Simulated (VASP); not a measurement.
# What PBE and r²SCAN cost for ZnS7

The system is a crystal of composition ZnS7. A run at the r²SCAN level (8 atoms, 6×6×4 k mesh) took 29 min in VASP, with 1 MPI rank on a virtual AMD Turin.

Cell: 8 atoms, space group P4mm, edges of 4.788, 4.788 and 8.571 Å, angles of 90°, 24.56 Å³ per atom. Single points with forces and stress, run with VASP 6.6.1. Settings: a 6×6×4 k mesh; no spin polarisation.
- PBE (plane waves to 520 eV with PAW (S, Zn)): 5.0 min with 1 MPI rank on an Intel Xeon Platinum 8259CL (Cascade Lake); no gap, pressure −0.2 GPa, largest force 0.091 eV/Å
- r²SCAN (plane waves to 550 eV with PAW (S, Zn)): 29 min with 1 MPI rank on a virtual AMD Turin; no gap, pressure −1.4 GPa, largest force 0.248 eV/Å

No cost ratio is given, since the runs differ in hardware and settings. The time of r²SCAN includes a first step with PBE, which took 9.4 min. A busy host probably lengthened the run of r²SCAN.

Each step of the r²SCAN run was launched with `mpirun -np 1 vasp_std > vasp.out`.

Times are wall-clock times, each measured once on a shared host, where other jobs can slow it. Results belong to these settings; their convergence is not shown here.
